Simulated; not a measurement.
# Timings for Ga3NO3: PBE and r²SCAN

The system is a crystal of composition Ga3NO3. A run at the r²SCAN level (14 atoms, 5×5×5 k mesh) needed 21 s, on 1 thread of an Intel Xeon 6975P-C (Granite Rapids). Every run below took under a minute.

Cell: 14 atoms, space group R-3m, edges of 5.978 Å, angles of 59.3°, 10.62 Å³ per atom. Single points with forces, stress, populations and field gradients, run with an electronic-structure code. Settings: a 5×5×5 k mesh; no spin polarisation. Hardware for each run: 1 thread of an Intel Xeon 6975P-C (Granite Rapids).

| Method | Basis | Gap (eV) | Pressure (GPa) | Largest force (eV/Å) | Wall time | Notes |
| --- | --- | --- | --- | --- | --- | --- |
| PBE | PAW, 420 eV | 1.68 | 0.7 | 0.102 | 10 s |  |
| r²SCAN | PAW, 500 eV | 2.19 | −7.3 | 0.141 | 21 s | also fields on a grid |

No cost ratio is given, since the runs differ in settings.

The r²SCAN run was launched with `dft run input.yaml --threads 1 --pin off --max-ram 2560MiB --backend cpu --events-out ev --progress --plain --runs-dir out`.

Each time is the wall time of a single run on a host shared with other jobs, which makes it rough. The program was a development build of December 2026, and later builds may differ in speed. Gaps are read on the k mesh, which can miss the band edges. The results hold for the settings shown, and need not be converged.
